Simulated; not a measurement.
# The cost of calculations on CH3O2Sb

CH3O2Sb (SMILES [OH][Sb]1[CH2][O]1) has 7 atoms, and is taken here as neutral and with spin multiplicity 1. A run at the CCSD(T)/def2-TZVPP level (185 basis functions) finished in 2.0 min, on 2 threads of an Arm Neoverse V1.

Neighbour distances include: Sb–O 1.96 to 2.02 Å, C–Sb 2.12 Å, C–O 1.40 Å, O–H 0.96 Å. Single points, run with an electronic-structure code. Settings: core potential. Each run used 2 threads of an Arm Neoverse V1.

| Method | Basis | Energy (hartree) | Correlation energy (hartree) | HOMO–LUMO gap (eV) | Dipole (D) | Wall time | Notes |
| --- | --- | --- | --- | --- | --- | --- | --- |
| LDA | def2-TZVPP (185 functions) | −428.88840 | – | 3.62 | – | 1.4 s |  |
| BLYP-D4 | def2-TZVPP (185 functions) | −430.61486 | – | 3.55 | – | 2.3 s |  |
| B97M-V | def2-TZVPP (185 functions) | −430.63690 | – | 3.92 | – | 11 s |  |
| r²SCAN-D4 | def2-TZVPP (185 functions) | −430.68483 | – | 3.96 | 2.04 | 6.0 s | also forces |
| HSE06-D4 | def2-TZVPP (185 functions) | −430.47388 | – | 4.70 | – | 3.5 s |  |
| PBE0-D4 | def2-TZVPP (185 functions) | −430.48452 | – | 5.46 | – | 2.9 s |  |
| r²SCANh-D4 | def2-TZVPP (185 functions) | −430.65701 | – | 4.65 | – | 5.5 s |  |
| PBE-QIDH | def2-TZVPP (185 functions) | −430.25094 | – | – | – | 6.5 s | 7 frozen orbitals |
| MP2 | def2-QZVPP (343 functions) | −429.95455 | −1.29345 | – | – | 20 s | 7 frozen orbitals |
| RPA@PBE | def2-TZVPP (185 functions) | −430.06364 | −1.47428 | – | – | 7.0 s | 7 frozen orbitals |
| CCSD(T) | def2-TZVPP (185 functions) | −429.68483 | −1.03662 | – | – | 2.0 min | 7 frozen orbitals |

On like hardware and at like settings, PBE-QIDH/def2-TZVPP took about 4.8 times as long as LDA/def2-TZVPP, RPA@PBE/def2-TZVPP about 5.2 times and CCSD(T)/def2-TZVPP about 89 times. No ratio to LDA/def2-TZVPP is drawn for r²SCAN-D4/def2-TZVPP or MP2/def2-QZVPP, since the runs differ in settings.

The CCSD(T)/def2-TZVPP run was launched with `dft run in.yaml --threads 2 --pin off --events-out ev --progress --plain --max-ram 4352MiB`.

Each time is the wall time of a single run on a host shared with other jobs, which makes it rough. The program was a development build of December 2026, and later builds may differ in speed. Unless noted, its times include a search for a lower state from other starts. The results hold for the settings shown, and need not be converged.
